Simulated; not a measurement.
# How long does CCSD(T) take for Si3H3O?

Si3H3O has 7 atoms, and is taken here as neutral and with spin multiplicity 2. A run at the CCSD(T)/def2-SVP level (83 basis functions) needed 8.7 s, on 2 threads of an AMD EPYC 7R43 (Zen 3).

Neighbour distances: Si–Si 2.31 to 2.57 Å, Si–O 1.67 to 1.75 Å, Si–H 1.49 to 1.50 Å. Single points, computed with an electronic-structure code. Settings: unrestricted. Each one ran with 2 threads of an AMD EPYC 7R43 (Zen 3).
- PBE0 (def2-TZVPD, 196 functions; also forces): 13 s; energy −945.11299 hartree, dipole 0.92 D
- MP2 (def2-TZVPP, 199 functions; 16 frozen orbitals): 14 s; energy −944.01640 hartree, correlation energy −0.55623 hartree
- CCSD(T) (def2-SVP, 83 functions; 16 frozen orbitals): 8.7 s; energy −943.54884 hartree, correlation energy −0.50189 hartree

No ratio to PBE0/def2-TZVPD is drawn for MP2/def2-TZVPP or CCSD(T)/def2-SVP, since the runs differ in settings.

The CCSD(T)/def2-SVP run was launched with `dft run input.yaml --threads 2 --pin off --max-ram 4350MiB --events-out events.jsonl --progress --plain --runs-dir runs`.

Each time is the wall time of a single run on a shared host, where other jobs can slow it. The times of the program are those of a development build of December 2026. Unless noted, its times include a search for a lower state from other starts. Results belong to these settings; their convergence is not shown here.
